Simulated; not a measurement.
# What HF and r²SCAN cost for InBGeNH2

InBGeNH2 has 6 atoms, and is taken here with a charge of +1 and with spin multiplicity 1. A run at the r²SCAN-D4/def2-SVP level (96 basis functions) needed 1.9 s, on 1 thread of an Intel Xeon 6975P-C (Granite Rapids).

Neighbour distances include: In–Ge 3.15 Å, In–N 2.66 Å, Ge–N 1.87 Å, B–N 1.27 Å. Single points, computed with an electronic-structure code. Each one ran with 1 thread of an Intel Xeon 6975P-C (Granite Rapids).

| Method | Basis | Energy (hartree) | HOMO–LUMO gap (eV) | Wall time | Notes |
| --- | --- | --- | --- | --- | --- |
| r²SCAN-D4 | def2-SVP (96 functions) | −2347.41609 | 2.78 | 1.9 s | no search from other starts; core potential |
| HF | STO-3G (57 functions) | −7813.76635 | – | 0.87 s |  |

No ratio is drawn from the two times, since the runs differ in settings.

The r²SCAN-D4/def2-SVP run was launched with `dft run input.yaml --threads 1 --pin off --max-ram 2610MiB --events-out events.jsonl --progress --plain --runs-dir runs`.

Each time is the wall time of a single run on a host shared with other jobs, which makes it rough. The times of the program are those of a development build of December 2026. Unless noted, its times include a search for a lower state from other starts. The results hold for the settings shown, and need not be converged.
